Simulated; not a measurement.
# How long does CCSD(T) take for SnH2BrF?

SnH2BrF (SMILES [F][SnH2][Br]) has 5 atoms, and is taken here as neutral and with spin multiplicity 1. A run at the CCSD(T)/def2-QZVPP level (288 basis functions) took 10 s, on one NVIDIA H100 GPU and 2 threads of an AMD EPYC 7R13 (Zen 3).

Neighbour distances: Sn–Br 2.46 Å, Sn–F 1.91 Å, Sn–H 1.70 Å. Single points, computed with an electronic-structure code. Settings: core potential.

| Method | Basis | Energy (hartree) | Correlation energy (hartree) | HOMO–LUMO gap (eV) | Dipole (D) | Wall time | Hardware | Notes |
| --- | --- | --- | --- | --- | --- | --- | --- | --- |
| LDA | def2-TZVPP (157 functions) | −2885.06192 | – | 4.89 | – | 1.1 s | 2 threads, AMD EPYC 7R13 (Zen 3) |  |
| BLYP-D4 | def2-TZVPP (157 functions) | −2889.58055 | – | 4.88 | – | 1.6 s | 2 threads, AMD EPYC 7R13 (Zen 3) |  |
| B97M-V | def2-TZVPP (157 functions) | −2889.11934 | – | 5.73 | – | 5.5 s | 2 threads, AMD EPYC 7R13 (Zen 3) |  |
| r²SCAN-D4 | def2-TZVPP (157 functions) | −2889.63860 | – | 5.63 | 2.78 | 3.6 s | 2 threads, AMD EPYC 7R13 (Zen 3) | also forces |
| HSE06-D4 | def2-TZVPP (157 functions) | −2889.22425 | – | 6.46 | – | 2.8 s | 2 threads, AMD EPYC 7R13 (Zen 3) |  |
| PBE0-D4 | def2-TZVPP (157 functions) | −2889.22582 | – | 7.23 | – | 2.3 s | 2 threads, AMD EPYC 7R13 (Zen 3) |  |
| r²SCAN0-D4 | def2-TZVPP (157 functions) | −2889.59472 | – | 7.61 | – | 3.7 s | 2 threads, AMD EPYC 7R13 (Zen 3) |  |
| B2PLYP | def2-TZVPP (157 functions) | −2888.96567 | – | – | – | 5.0 s | 2 threads, AMD EPYC 7R13 (Zen 3) | 14 frozen orbitals |
| RPA@PBE | def2-TZVPP (157 functions) | −2887.68728 | −1.25526 | – | – | 3.1 s | 2 threads, AMD EPYC 7R13 (Zen 3) | 14 frozen orbitals |
| CCSD(T) | def2-TZVPP (157 functions) | −2887.36908 | −0.88203 | – | – | 3.6 s | 1 × NVIDIA H100 + 2 threads, AMD EPYC 7R13 (Zen 3) | 14 frozen orbitals |
| CCSD(T) | def2-QZVPP (288 functions) | −2887.94267 | −1.39827 | – | – | 10 s | 1 × NVIDIA H100 + 2 threads, AMD EPYC 7R13 (Zen 3) | 14 frozen orbitals |

No ratio to LDA/def2-TZVPP is drawn for the higher levels, because of different hardware or settings or possibly different loads on the hosts.

The CCSD(T)/def2-QZVPP run was launched with `dft run in.yaml --threads 2 --pin off --events-out ev --progress --plain --max-ram 22528MiB --backend cuda --devices 0, --max-vram 18GiB`.

Times are wall-clock times, each measured once on a shared host, where other jobs can slow it. Other jobs may have used the GPU too. The times of the program are those of a development build of December 2026. Unless noted, its times include a search for a lower state from other starts. The results hold for the settings shown, and need not be converged.
